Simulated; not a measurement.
# C3H2ClNO: results and run times by method

C3H2ClNO (SMILES Clc1ccon1) has 8 atoms, and is taken here as neutral and with spin multiplicity 1. A run at the r²SCAN-D4/def2-SVP level (98 basis functions) took 2.4 s, on 2 threads of an Intel Xeon at 2.7 GHz. Every run below took under ten seconds.

Neighbour distances include: C–Cl 1.69 Å, N–O 1.35 Å, C–O 1.33 Å, C–N 1.31 Å. Single points, run with an electronic-structure code. Each run used 2 threads of an Intel Xeon at 2.7 GHz.

| Method | Basis | Energy (hartree) | Wall time | Notes |
| --- | --- | --- | --- | --- |
| r²SCAN-D4 | def2-SVP (98 functions) | −705.14288 | 2.4 s | no search from other starts |
| HF | STO-3G (36 functions) | −695.48137 | 0.39 s |  |

No ratio is drawn from the two times, since the runs differ in settings.

The r²SCAN-D4/def2-SVP run was launched with `dft run input.yaml --threads 2 --pin off --max-ram 4350MiB --events-out events.jsonl --progress --plain --runs-dir runs`.

Each time is the wall time of a single run on a shared host, where other jobs can slow it. The program was a development build of December 2026, and later builds may differ in speed. Unless noted, its times include a search for a lower state from other starts. The results hold for the settings shown, and need not be converged.
